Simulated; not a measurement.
# How long does CCSD(T) take for C3H5AlCl2?

C3H5AlCl2 (SMILES C=[C](C)[Al]([Cl])[Cl]) has 11 atoms, and is taken here as neutral and with spin multiplicity 1. A run at the CCSD(T)/def2-SVP level (121 basis functions) needed 15 s, on 2 threads of an Arm Neoverse V1.

Neighbour distances: Al–Cl 2.10 Å, Al–C 1.93 Å, C–C 1.34 to 1.50 Å, C–H 1.10 Å. Single points, run with an electronic-structure code. Each run used 2 threads of an Arm Neoverse V1.
- MP2 (def2-TZVPP, 289 functions; 18 frozen orbitals): 10 s; energy −1278.59134 hartree, correlation energy −0.94049 hartree
- CCSD(T) (def2-SVP, 121 functions; 18 frozen orbitals): 15 s; energy −1277.93406 hartree, correlation energy −0.80979 hartree

No ratio is drawn from the two times, since the runs differ in settings.

Another geometry was used too. Neighbour distances: Al–Cl 2.03 Å, Al–C 1.99 Å, C–C 1.33 to 1.50 Å, C–H 1.08 to 1.09 Å. Single point, computed with an electronic-structure code. Settings: def2-SVP (121 functions); no search from other starts. r²SCAN-D4 took 2.8 s on 2 threads of an Arm Neoverse V1. Result: energy −1279.67970 hartree, HOMO–LUMO gap 5.09 eV.

The CCSD(T)/def2-SVP run was launched with `dft run input.yaml --threads 2 --pin off --max-ram 5220MiB --events-out events.jsonl --progress --plain --runs-dir runs`.

Times are wall-clock times, each measured once on a shared host, where other jobs can slow it. The program was a development build of December 2026, and later builds may differ in speed. Unless noted, its times include a search for a lower state from other starts. Results belong to these settings; their convergence is not shown here.
